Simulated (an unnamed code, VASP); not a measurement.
# Timings for BaMgH4: r²SCAN

The system is a crystal of composition BaMgH4. A relaxation of cell and atoms at the r²SCAN+rVV10 level (6 atoms, 6×6×4 k mesh) needed 13 min in VASP, with 1 MPI rank on an Intel Xeon.

Starting cell: 6 atoms, space group P4/mmm, edges of 3.733, 3.733 and 5.819 Å, angles of 90°, 13.51 Å³ per atom. Relaxation of cell and atoms, computed with VASP 6.6.1. Settings: plane waves to 660 eV with PAW (Ba_sv, H, Mg); a 6×6×4 k mesh; no spin polarisation. r²SCAN+rVV10 took 13 min with 1 MPI rank on an Intel Xeon. Result: relaxed volume 13.99 Å³/atom, no gap.

The time of r²SCAN+rVV10 includes a first relaxation with PBE, which took 98 s.

Starting cell: 12 atoms, space group P1, edges of 7.383, 3.770 and 5.795 Å, angles of 90.1°, 89.9° and 90.1°, 13.44 Å³ per atom. Relaxation of cell and atoms, computed with the unnamed code. Settings: plane waves to 420 eV with PAW; a 2×6×4 k mesh; no spin polarisation; PBEsol. Result: relaxed volume 13.81 Å³/atom, gap 1.56 eV.

Each step of the r²SCAN+rVV10 run was launched with `mpirun -np 1 vasp_std > vasp.out`.

Times are wall-clock times, each measured once on a host shared with other jobs, which makes it rough. The unnamed code was a development build of December 2026. Gaps are read on the k mesh, which can miss the band edges. Results belong to these settings; their convergence is not shown here.
